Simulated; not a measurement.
# C8H11F3N2O2: results and run times by method

C8H11F3N2O2 has 26 atoms, and is taken here with a charge of −1 and with spin multiplicity 2. A run at the PBE0-D4/def2-SVP level (265 basis functions) finished in 33 s, on 4 threads of an Arm Neoverse V2. Every run below took under a minute.

Neighbour distances include: C–F 1.33 to 1.34 Å, C–O 1.23 to 1.25 Å, C–N 1.33 to 1.46 Å, C–C 1.36 to 1.55 Å. No bond of normal length joins C6H11N2 and C2F3O2, which come within 1.60 Å. Single points, run with an electronic-structure code. Settings: def2-SVP (265 functions); unrestricted; no search from other starts. Hardware for each run: 4 threads of an Arm Neoverse V2.
- PBE-D4 (started from an earlier run): 15 s; energy −869.34680 hartree
- PBE0-D4: 33 s; energy −869.37403 hartree

No ratio is drawn from the two times, since the runs differ in settings. The highest filled level lies above zero in at least one run, where the extra charge is then held only by the finite basis.

The PBE0-D4 run was launched with `dft run in.yaml --threads 4 --pin off --events-out ev --progress --plain --max-ram 6963MiB`.

Each time is the wall time of a single run on a host shared with other jobs, which makes it rough. The times of the program are those of a development build of December 2026. Results belong to these settings; their convergence is not shown here.
